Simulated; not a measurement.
# Timings for C11H21AgS: PBE, PBE0 and more

C11H21AgS (SMILES C=CCCCCCCCCC[S][Ag]) has 34 atoms, and is taken here as neutral and with spin multiplicity 3, which need not be its ground state. A run at the PBE0-D4/def2-SVP level (308 basis functions) finished in 56 s, on 6 threads of an Arm Neoverse N1. Every run below took under five minutes.

Neighbour distances: Ag–S 2.34 Å, C–S 1.84 Å, C–C 1.35 to 1.54 Å, C–H 1.10 to 1.12 Å. Single points, computed with an electronic-structure code. Settings: unrestricted. Each run used 6 threads of an Arm Neoverse N1.

| Method | Basis | Energy (hartree) | Dipole (D) | Wall time | Notes |
| --- | --- | --- | --- | --- | --- |
| PBE-D4 | def2-SVP (308 functions) | −975.71696 | – | 19 s | no search from other starts; core potential; started from an earlier run |
| PBE0-D4 | def2-SVP (308 functions) | −975.80962 | – | 56 s | no search from other starts; core potential |
| ωB97X | STO-3G (112 functions) | −5969.00785 | 0.93 | 3.9 min | also forces |

No ratio to PBE-D4/def2-SVP is drawn for PBE0-D4/def2-SVP or ωB97X/STO-3G, since the runs differ in settings.

The PBE0-D4/def2-SVP run was launched with `dft run in.yaml --threads 6 --pin off --events-out ev --progress --plain --max-ram 7833MiB`.

Each time is the wall time of a single run on a host shared with other jobs, which makes it rough. The program was a development build of December 2026, and later builds may differ in speed. Unless noted, its times include a search for a lower state from other starts. The results hold for the settings shown, and need not be converged.
